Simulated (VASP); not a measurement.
# LiSnAs: results and run times by method

The system is a periodic cell of composition LiSnAs. A run at the r²SCAN level (3 atoms, 5×5×5 shifted k mesh) took 2.6 min in VASP, with 1 MPI rank on an Intel Xeon 6975P-C (Granite Rapids). Every run below took under five minutes.

Cell: 3 atoms, space group P1, edges of 4.491, 4.507 and 4.470 Å, angles of 59.7°, 60.3° and 59.4°, 21.21 Å³ per atom. Single points with forces and stress, run with VASP 6.6.1. Settings: plane waves to 520 eV with PAW (As, Li_sv, Sn_d); a 5×5×5 shifted k mesh; no spin polarisation. Each run used 1 MPI rank on an Intel Xeon 6975P-C (Granite Rapids).

| Method | Gap (eV) | Largest force (eV/Å) | Wall time |
| --- | --- | --- | --- |
| PBE | none | 2.344 | 36 s |
| r²SCAN | none | 2.217 | 2.6 min |

With matching settings and hardware, r²SCAN took about 4.3 times as long as PBE. The forces show that the atoms are well away from equilibrium. The time of r²SCAN includes a first step with PBE, which took 25 s.

Each step of the r²SCAN run was launched with `mpirun -np 1 vasp_std > vasp.out`.

Times are wall-clock times, each measured once on a shared host, where other jobs can slow it. The results hold for the settings shown, and need not be converged.
